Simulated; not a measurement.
# What r²SCAN and CCSD(T) cost for C6H5NO2

C6H5NO2 (SMILES C#CC(=O)N=CC=CO) has 14 atoms, and is taken here as neutral and with spin multiplicity 1. A run at the CCSD(T)/def2-SVP level (151 basis functions) finished in 2.2 min, on 2 threads of an Intel Xeon at 2.5 GHz (Skylake/Cascade Lake).

Neighbour distances include: C–O 1.22 to 1.30 Å, C–N 1.32 to 1.40 Å, C–C 1.21 to 1.46 Å, O–H 1.05 Å. Single points, run with an electronic-structure code. Each one ran with 2 threads of an Intel Xeon at 2.5 GHz (Skylake/Cascade Lake).
- MP2 (def2-TZVPP, 349 functions; 9 frozen orbitals): 47 s; energy −435.95126 hartree, correlation energy −1.58872 hartree
- CCSD(T) (def2-SVP, 151 functions; 9 frozen orbitals): 2.2 min; energy −435.24634 hartree, correlation energy −1.38430 hartree

No cost ratio is given, since the runs differ in settings.

Another geometry was used too. Neighbour distances include: C–O 1.21 to 1.33 Å, C–N 1.26 to 1.36 Å, C–C 1.20 to 1.45 Å, O–H 0.97 Å. Single point, computed with an electronic-structure code. Settings: def2-SVP (151 functions); no search from other starts. r²SCAN-D4 took 6.3 s on 2 threads of an Intel Xeon at 2.5 GHz (Skylake/Cascade Lake). Result: energy −436.16248 hartree, HOMO–LUMO gap 3.56 eV.

The CCSD(T)/def2-SVP run was launched with `dft run input.yaml --threads 2 --pin off --max-ram 5220MiB --events-out events.jsonl --progress --plain --runs-dir runs`.

Each time is the wall time of a single run on a host shared with other jobs, which makes it rough. The times of the program are those of a development build of December 2026. Unless noted, its times include a search for a lower state from other starts. The results hold for the settings shown, and need not be converged.
